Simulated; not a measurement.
Timings for MgAl32P32: PBEsol and HSE06

The system is a supercell of composition MgAl32P32 with a charge of −1 per cell. A run at the HSE06 level (65 atoms, 1×1×1 shifted k mesh) needed 37 s, on one NVIDIA GB300 GPU and 8 threads of an Arm Neoverse V2.

Cell: 65 atoms, edges of 10.940 Å, angles of 90°, 20.14 Å³ per atom. Single point with forces, populations and analysis of states, computed with an electronic-structure code. Settings: plane waves to 420 eV with PAW; a 1×1×1 shifted k mesh; spin-polarised; symmetry off. HSE06 took 37 s on one NVIDIA GB300 GPU and 8 threads of an Arm Neoverse V2. Result: largest force 0.106 eV/Å.

At one k point in this cell, the results of HSE06 may be off.

Starting cell: 65 atoms, edges of 10.940 Å, angles of 90°, 20.14 Å³ per atom. Its atoms' positions may differ from those above. Relaxation of the atoms, run with an electronic-structure code. Further output: populations. Settings: plane waves to 420 eV with PAW; a 1×1×1 shifted k mesh; spin-polarised; symmetry off. PBEsol took 7.5 s on one NVIDIA GB300 GPU and 8 threads of an Arm Neoverse V2. Result: gap 0.07 eV, net moment 1.00 μB.

The HSE06 run was launched with:
    dft run in.yaml --threads 8 --pin off --max-ram 118750MiB --runs-dir r --events-out ev --progress --plain --backend cuda --devices 0,

Each time is the wall time of a single run on a host shared with other jobs, which makes it rough. Other jobs may have used the GPU too. The program was a development build of December 2026, and later builds may differ in speed. With spin, its times can include a search for a lower state. Gaps lie between the cell's highest filled and lowest empty level on the k mesh. Some runs may not have reached the lowest state. The results hold for the settings shown, and need not be converged.
